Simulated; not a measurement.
# What PBE and PBE0 cost for C6H6GeN2O2

C6H6GeN2O2 has 17 atoms, and is taken here as neutral and with spin multiplicity 3, which need not be its ground state. A run at the PBE0-D4/def2-TZVP level (394 basis functions) finished in 73 s, on 4 threads of an Arm Neoverse N1.

Neighbour distances include: Ge–N 1.85 Å, Ge–C 1.94 Å, C–O 1.18 Å, C–N 1.22 Å. Single points, run with an electronic-structure code. Settings: def2-TZVP (394 functions); unrestricted; no search from other starts. Hardware for each run: 4 threads of an Arm Neoverse N1.

| Method | Energy (hartree) | Wall time | Notes |
| --- | --- | --- | --- |
| PBE-D4 | −2568.40333 | 25 s | started from an earlier run |
| r²SCAN-D4 | −2569.01378 | 54 s | started from an earlier run |
| PBE0-D4 | −2568.45958 | 73 s |  |

No ratio to PBE-D4 is drawn for r²SCAN-D4 or PBE0-D4, because of different settings or a start from an earlier run.

The PBE0-D4 run was launched with `dft run in.yaml --threads 4 --pin off --events-out ev --progress --plain --max-ram 6963MiB`.

Times are wall-clock times, each measured once on a host shared with other jobs, which makes it rough. The times of the program are those of a development build of December 2026. Results belong to these settings; their convergence is not shown here.
